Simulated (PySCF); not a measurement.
# What PBE0 and B3LYP cost for C2H11AsSSi2

C2H11AsSSi2 (SMILES CS[SiH](C)[AsH][SiH3]) has 17 atoms, and is taken here as neutral and with spin multiplicity 1. A TDDFT calculation at the B3LYP/def2-SVPD level (241 basis functions) needed 41 s in PySCF, on 1 thread of an Arm Neoverse V2.

Neighbour distances include: Si–As 2.37 to 2.38 Å, Si–S 2.14 Å, C–S 1.82 Å, Si–C 1.87 Å. TDDFT calculation with polarisability, run with PySCF 2.14.0 (with in-house routines). Settings: def2-SVPD (241 functions); density fitting; continuum solvent, dichloromethane. B3LYP (6 singlets) took 41 s on 1 thread of an Arm Neoverse V2. Result: lowest singlet excitation 5.15 eV, HOMO–LUMO gap 6.14 eV.

The geometry is the same as above. NMR calculation with field gradients, computed with PySCF 2.14.0 (with in-house routines). Settings: pcSseg-1 (202 functions); density fitting; continuum solvent, dichloromethane. PBE0 took 30 s on 1 thread of an Arm Neoverse V2. Result: mean C shielding 177.1 ppm, mean H shielding 28.76 ppm, HOMO–LUMO gap 6.78 eV.

Each time is the wall time of a single run on a host shared with other jobs, which makes it rough. Results belong to these settings; their convergence is not shown here.
